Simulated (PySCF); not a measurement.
The cost of calculations on C4H10P

C4H10P (SMILES CCC1C[PH2+]1) has 15 atoms, and is taken here with a charge of +1 and with spin multiplicity 1. An NMR calculation at the PBE0/pcSseg-1 level (142 basis functions) needed 23 s in PySCF, on 1 thread of an Arm Neoverse N1. Every run below took under a minute.

Neighbour distances: C–P 1.88 to 1.98 Å, C–C 1.41 to 1.53 Å, P–H 1.45 to 1.52 Å, C–H 1.08 to 1.15 Å. TDDFT calculation with polarisability, computed with PySCF 2.14.0 (with in-house routines). Settings: def2-SVPD (184 functions); density fitting. CAM-B3LYP (5 singlets and 2 triplets) took 37 s on 1 thread of an Arm Neoverse N1. Result: lowest singlet excitation 5.73 eV, HOMO–LUMO gap 8.70 eV.

The geometry is the same as above. NMR calculation with field gradients, computed with PySCF 2.14.0 (with in-house routines). Settings: pcSseg-1 (142 functions); density fitting. PBE0 took 23 s on 1 thread of an Arm Neoverse N1. Result: mean C shielding 146.5 ppm, mean H shielding 27.88 ppm, HOMO–LUMO gap 6.31 eV.

Times are wall-clock times, each measured once on a host shared with other jobs, which makes it rough. The results hold for the settings shown, and need not be converged.
